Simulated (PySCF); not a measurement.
Timings for C3H10O2Si2: ωB97X and PBE0

C3H10O2Si2 (SMILES CC(=O)O[SiH2]C[SiH3]) has 17 atoms, and is taken here as neutral and with spin multiplicity 1. A TDDFT calculation at the PBE0/def2-SVPD level (234 basis functions) finished in 40 s in PySCF, on 1 thread of an Intel Xeon at 2.8 GHz. Every run below took under a minute.

Neighbour distances include: Si–O 1.67 Å, Si–C 1.89 to 1.90 Å, C–O 1.20 to 1.32 Å, C–C 1.50 Å. TDDFT calculations with polarisability, computed with PySCF 2.14.0 (with in-house routines). Settings: def2-SVPD (234 functions); density fitting.

Method  Lowest singlet excitation (eV)  HOMO–LUMO gap (eV)  Wall time  Hardware                         Notes
PBE0    5.83                            8.14                40 s       1 thread, Intel Xeon at 2.8 GHz  6 singlets and 2 triplets
ωB97X   5.97                            12.55               48 s       1 thread, Arm Neoverse V1        3 singlets and 2 triplets; Tamm–Dancoff

No ratio is drawn from the two times, since the runs differ in hardware and settings.

Times are wall-clock times, each measured once on a shared host, where other jobs can slow it. Results belong to these settings; their convergence is not shown here.
